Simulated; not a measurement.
Timings for CH9NSSi2: PBE, CCSD(T) and more

CH9NSSi2 (SMILES C[SiH](S)N[SiH3]) has 14 atoms, and is taken here as neutral and with spin multiplicity 1. A run at the CCSD(T)/def2-TZVPP level (314 basis functions) took 5.5 s, on one NVIDIA H100 GPU and 2 threads of an AMD EPYC 7R13 (Zen 3).

Neighbour distances include: Si–S 2.14 Å, Si–N 1.72 to 1.73 Å, Si–C 1.86 Å, S–H 1.34 Å. Single points, run with an electronic-structure code. Each one ran with one NVIDIA H100 GPU and 2 threads of an AMD EPYC 7R13 (Zen 3).

Method     Basis                       Energy (hartree)  Correlation energy (hartree)  HOMO–LUMO gap (eV)  Dipole (D)  Wall time  Notes
PBE-D4     def2-TZVPP (314 functions)  −1075.01855       –                             5.38                1.04        2.2 s      also forces
r²SCAN-D4  def2-TZVPP (314 functions)  −1075.48391       –                             6.11                1.09        3.5 s      also forces
B3LYP-D4   def2-TZVPP (314 functions)  −1075.70668       –                             6.98                1.07        4.4 s      also forces
PBE0-D4    def2-TZVPP (314 functions)  −1075.12679       –                             7.45                –           2.6 s
ωB97X-V    def2-TZVPP (314 functions)  −1075.44030       –                             11.74               –           3.8 s
B2PLYP     def2-TZVPP (314 functions)  −1075.16259       –                             –                   –           2.8 s      17 frozen orbitals
MP2        def2-QZVPP (594 functions)  −1074.04755       −0.88109                      –                   –           3.7 s      17 frozen orbitals
CCSD(T)    def2-TZVPP (314 functions)  −1074.05580       −0.92396                      –                   –           5.5 s      17 frozen orbitals

No ratio to PBE-D4/def2-TZVPP is drawn for the higher levels, because of different settings or a GPU on a shared host.

The CCSD(T)/def2-TZVPP run was launched with:
    dft run in.yaml --threads 2 --pin off --events-out ev --progress --plain --max-ram 22528MiB --backend cuda --devices 0, --max-vram 18GiB

Times are wall-clock times, each measured once on a shared host, where other jobs can slow it. Other jobs may have used the GPU too. The program was a development build of December 2026, and later builds may differ in speed. Unless noted, its times include a search for a lower state from other starts. The results hold for the settings shown, and need not be converged.
